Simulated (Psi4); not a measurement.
# The cost of calculations on BNH3O2

BNH3O2 (SMILES NB([O])O) has 7 atoms, and is taken here as neutral and with spin multiplicity 4, which need not be its ground state. A run at the B3LYP/def2-SVPD level (110 basis functions) took 62 s in Psi4, on 1 thread of an Intel Xeon Platinum 8488C (Sapphire Rapids). Every run below took under five minutes.

Neighbour distances: B–O 1.29 to 1.35 Å, B–N 1.51 Å, O–H 0.96 Å, N–H 1.01 Å. Single points with forces, run with Psi4 1.11. Settings: def2-SVPD (110 functions); unrestricted. Each one ran with 1 thread of an Intel Xeon Platinum 8488C (Sapphire Rapids).

| Method | Energy (hartree) | Dipole (D) | Wall time |
| --- | --- | --- | --- |
| B3LYP | −231.52354 | 0.33 | 62 s |
| PBE0 | −231.25930 | 0.47 | 60 s |

No cost ratio is given, since the runs differ in settings.

The B3LYP run was launched with `python run_ase.py`.

Times are wall-clock times, each measured once on a host shared with other jobs, which makes it rough. The results hold for the settings shown, and need not be converged.
